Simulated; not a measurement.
# Li3Br3: results and run times by method

Li3Br3 has 6 atoms, and is taken here as neutral and with spin multiplicity 3, which need not be its ground state. A run at the RPA@HF/6-31G level (108 basis functions) finished in 33 s, on 4 threads of an Arm Neoverse V1. Every run below took under a minute.

Neighbour distances: Li–Br 2.33 Å. Single points, run with an electronic-structure code. Settings: unrestricted. Each one ran with 4 threads of an Arm Neoverse V1.

| Method | Basis | Energy (hartree) | Correlation energy (hartree) | Wall time | Notes |
| --- | --- | --- | --- | --- | --- |
| PBE-D4 | def2-TZVP (186 functions) | −7743.95588 | – | 6.0 s | no search from other starts; started from an earlier run |
| r²SCAN-D4 | def2-TZVP (186 functions) | −7745.11542 | – | 17 s | no search from other starts; started from an earlier run |
| PBE0-D4 | def2-TZVP (186 functions) | −7744.21712 | – | 20 s | no search from other starts |
| RPA@HF | 6-31G (108 functions) | −7814.50608 | −0.56631 | 33 s | 27 frozen orbitals; scalar-relativistic |

No ratio to PBE-D4/def2-TZVP is drawn for r²SCAN-D4/def2-TZVP, PBE0-D4/def2-TZVP or RPA@HF/6-31G, because of different settings or a start from an earlier run.

The RPA@HF/6-31G run was launched with `dft run in.yaml --threads 4 --pin off --events-out ev --progress --plain --max-ram 3916MiB`.

Each time is the wall time of a single run on a shared host, where other jobs can slow it. The program was a development build of December 2026, and later builds may differ in speed. Unless noted, its times include a search for a lower state from other starts. The results hold for the settings shown, and need not be converged.
